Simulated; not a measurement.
# What r²SCAN and CCSD(T) cost for C4H4F2OSi

C4H4F2OSi (SMILES F[SiH2]c1occc1F) has 12 atoms, and is taken here as neutral and with spin multiplicity 1. A run at the CCSD(T)/def2-SVP level (136 basis functions) finished in 21 s, on 4 threads of an Arm Neoverse V2. Every run below took under a minute.

Neighbour distances include: Si–F 1.63 Å, Si–C 1.85 Å, C–F 1.32 Å, C–O 1.35 to 1.38 Å. Single points, run with an electronic-structure code. Each run used 4 threads of an Arm Neoverse V2.

| Method | Basis | Energy (hartree) | Correlation energy (hartree) | Wall time | Notes |
| --- | --- | --- | --- | --- | --- |
| MP2 | def2-TZVPP (315 functions) | −718.15473 | −1.46785 | 6.6 s | 12 frozen orbitals |
| CCSD(T) | def2-SVP (136 functions) | −717.29658 | −1.23256 | 21 s | 12 frozen orbitals |

No cost ratio is given, since the runs differ in settings.

Another geometry was used too. Neighbour distances include: Si–F 1.61 Å, Si–C 1.87 Å, C–F 1.34 Å, C–O 1.34 to 1.36 Å. Single point, run with an electronic-structure code. Settings: def2-SVP (136 functions); no search from other starts. r²SCAN-D4 took 1.5 s on 4 threads of an Arm Neoverse V2. Result: energy −718.60163 hartree.

The CCSD(T)/def2-SVP run was launched with `dft run input.yaml --threads 4 --pin off --max-ram 7830MiB --events-out events.jsonl --progress --plain --runs-dir runs`.

Times are wall-clock times, each measured once on a host shared with other jobs, which makes it rough. The program was a development build of December 2026, and later builds may differ in speed. Unless noted, its times include a search for a lower state from other starts. Results belong to these settings; their convergence is not shown here.
